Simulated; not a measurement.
# The cost of calculations on CH2Al2

CH2Al2 (SMILES [Al][CH][AlH+]) has 5 atoms, and is taken here with a charge of +1 and with spin multiplicity 2. A run at the CCSD(T)/def2-TZVP level (117 basis functions) took 17 s, on 1 thread of an Intel Xeon Platinum 8488C (Sapphire Rapids). Every run below took under a minute.

Neighbour distances: Al–C 1.81 to 1.84 Å, Al–H 1.56 Å, C–H 1.11 Å. Single points, run with an electronic-structure code. Settings: unrestricted. Hardware for each run: 1 thread of an Intel Xeon Platinum 8488C (Sapphire Rapids).
- PBE0 (def2-TZVPD, 141 functions; also forces): 6.9 s; energy −523.56041 hartree
- CCSD(T) (def2-TZVP, 117 functions; 11 frozen orbitals): 17 s; energy −522.86800 hartree, correlation energy −0.29332 hartree

No cost ratio is given, since the runs differ in settings.

Another geometry was used too. Neighbour distances: Al–C 1.92 to 1.95 Å, Al–H 1.56 Å, C–H 1.12 Å. Single point, run with an electronic-structure code. Settings: def2-SVP (60 functions); unrestricted; no search from other starts. r²SCAN-D4 took 2.0 s on 1 thread of an Intel Xeon Platinum 8488C (Sapphire Rapids). Result: energy −523.54174 hartree.

The CCSD(T)/def2-TZVP run was launched with `dft run input.yaml --threads 1 --pin off --max-ram 2610MiB --events-out events.jsonl --progress --plain --runs-dir runs`.

Each time is the wall time of a single run on a shared host, where other jobs can slow it. The times of the program are those of a development build of December 2026. Unless noted, its times include a search for a lower state from other starts. The results hold for the settings shown, and need not be converged.
